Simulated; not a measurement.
# CH5BLiN: results and run times by method

CH5BLiN has 9 atoms, and is taken here as neutral and with spin multiplicity 1. A run at the CCSD(T)/def2-TZVPP level (182 basis functions) finished in 60 s, on 2 threads of an Intel Xeon at 2.5 GHz. Every run below took under five minutes.

Neighbour distances include: B–N 1.42 Å, B–C 1.48 Å, Li–C 1.96 Å, Li–B 2.13 Å. Single points, computed with an electronic-structure code. Settings: def2-TZVPP (182 functions). Each run used 2 threads of an Intel Xeon at 2.5 GHz.

| Method | Energy (hartree) | Correlation energy (hartree) | HOMO–LUMO gap (eV) | Wall time | Notes |
| --- | --- | --- | --- | --- | --- |
| PBE-D4 | −128.12947 | – | – | 4.4 s |  |
| r²SCAN-D4 | −128.23920 | – | – | 7.5 s |  |
| B3LYP-D4 | −128.34492 | – | – | 6.0 s |  |
| PBE0-D4 | −128.14978 | – | 3.86 | 6.0 s |  |
| ωB97M-V | −128.24746 | – | – | 15 s |  |
| CCSD(T) | −128.03299 | −0.60062 | – | 60 s | 3 frozen orbitals |

With matching settings and hardware, r²SCAN-D4 took about 1.7 times as long as PBE-D4, ωB97M-V about 3.3 times and CCSD(T) about 13 times.

The CCSD(T) run was launched with `dft run in.yaml --threads 2 --pin off --events-out ev --progress --plain --max-ram 4352MiB`.

Each time is the wall time of a single run on a host shared with other jobs, which makes it rough. The program was a development build of December 2026, and later builds may differ in speed. Unless noted, its times include a search for a lower state from other starts. Results belong to these settings; their convergence is not shown here.
